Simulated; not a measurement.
# The cost of calculations on CHFSiZn

CHFSiZn (SMILES [CH]=[Si-][Zn][F]) has 5 atoms, and is taken here with a charge of −1 and with spin multiplicity 2. A run at the r²SCAN-D4/def2-SVPD level (109 basis functions) took 2.2 s, on 2 threads of an Intel Xeon 6975P-C (Granite Rapids). Every run below took under ten seconds.

Neighbour distances: Zn–Si 2.35 Å, Zn–F 2.06 Å, Si–C 1.72 Å, C–H 1.09 Å. Single points, run with an electronic-structure code. Settings: unrestricted. Each one ran with 2 threads of an Intel Xeon 6975P-C (Granite Rapids).
- r²SCAN-D4 (def2-SVPD, 109 functions; no search from other starts): 2.2 s; energy −2206.85895 hartree
- HF (STO-3G, 38 functions): 5.7 s; energy −2178.83653 hartree

No cost ratio is given, since the runs differ in settings. ⟨S²⟩ of the unrestricted determinant reaches 3.14, against 0.75 for a pure spin state.

The r²SCAN-D4/def2-SVPD run was launched with `dft run input.yaml --threads 2 --pin off --max-ram 4350MiB --events-out events.jsonl --progress --plain --runs-dir runs`.

Each time is the wall time of a single run on a host shared with other jobs, which makes it rough. The program was a development build of December 2026, and later builds may differ in speed. Unless noted, its times include a search for a lower state from other starts. The results hold for the settings shown, and need not be converged.
